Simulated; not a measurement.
# What PBE and CCSD(T) cost for C4H5

C4H5 has 9 atoms, and is taken here with a charge of +1 and with spin multiplicity 1. A run at the CCSD(T)/def2-TZVPP level (194 basis functions) took 51 s, on 2 threads of an Arm Neoverse V1. Every run below took under a minute.

Neighbour distances: C–C 1.33 to 1.45 Å, C–H 1.09 to 1.10 Å. Single points, computed with an electronic-structure code. Settings: def2-TZVPP (194 functions). Each one ran with 2 threads of an Arm Neoverse V1.

| Method | Energy (hartree) | Correlation energy (hartree) | HOMO–LUMO gap (eV) | Wall time | Notes |
| --- | --- | --- | --- | --- | --- |
| PBE-D4 | −154.79837 | – | – | 1.9 s |  |
| r²SCAN-D4 | −154.90822 | – | – | 3.8 s |  |
| B3LYP-D4 | −155.02465 | – | – | 2.2 s |  |
| PBE0-D4 | −154.81308 | – | 5.16 | 2.3 s |  |
| ωB97M-V | −154.93721 | – | – | 7.5 s |  |
| CCSD(T) | −154.65887 | −0.64881 | – | 51 s | 4 frozen orbitals |

On like hardware and at like settings, r²SCAN-D4 took about 2.0 times as long as PBE-D4, ωB97M-V about 4.0 times and CCSD(T) about 27 times.

The CCSD(T) run was launched with `dft run in.yaml --threads 2 --pin off --events-out ev --progress --plain --max-ram 4352MiB`.

Each time is the wall time of a single run on a host shared with other jobs, which makes it rough. The times of the program are those of a development build of December 2026. Unless noted, its times include a search for a lower state from other starts. Results belong to these settings; their convergence is not shown here.
